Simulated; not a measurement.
The cost of calculations on Cs3H2

Cs3H2 has 5 atoms, and is taken here with a charge of −1 and with spin multiplicity 3, which need not be its ground state. A run at the PBE0-D4/def2-TZVPD level (114 basis functions) needed 7.0 s, on 4 threads of an Arm Neoverse V2. Every run below took under a minute.

Neighbour distances: Cs–Cs 4.31 to 5.44 Å, Cs–H 2.67 to 2.89 Å. Single points, run with an electronic-structure code. Settings: def2-TZVPD (114 functions); unrestricted; no search from other starts; core potential. Hardware for each run: 4 threads of an Arm Neoverse V2.

Method     Energy (hartree)  Wall time  Notes
PBE-D4     −61.67522         5.5 s      started from an earlier run
r²SCAN-D4  −61.66619         20 s       started from an earlier run
PBE0-D4    −61.65078         7.0 s

No ratio to PBE-D4 is drawn for r²SCAN-D4 or PBE0-D4, because of different settings or a start from an earlier run. The highest filled level lies above zero in at least one run, where the extra charge is then held only by the finite basis.

The PBE0-D4 run was launched with:
    dft run in.yaml --threads 4 --pin off --events-out ev --progress --plain --max-ram 3916MiB

Each time is the wall time of a single run on a shared host, where other jobs can slow it. The times of the program are those of a development build of December 2026. The results hold for the settings shown, and need not be converged.
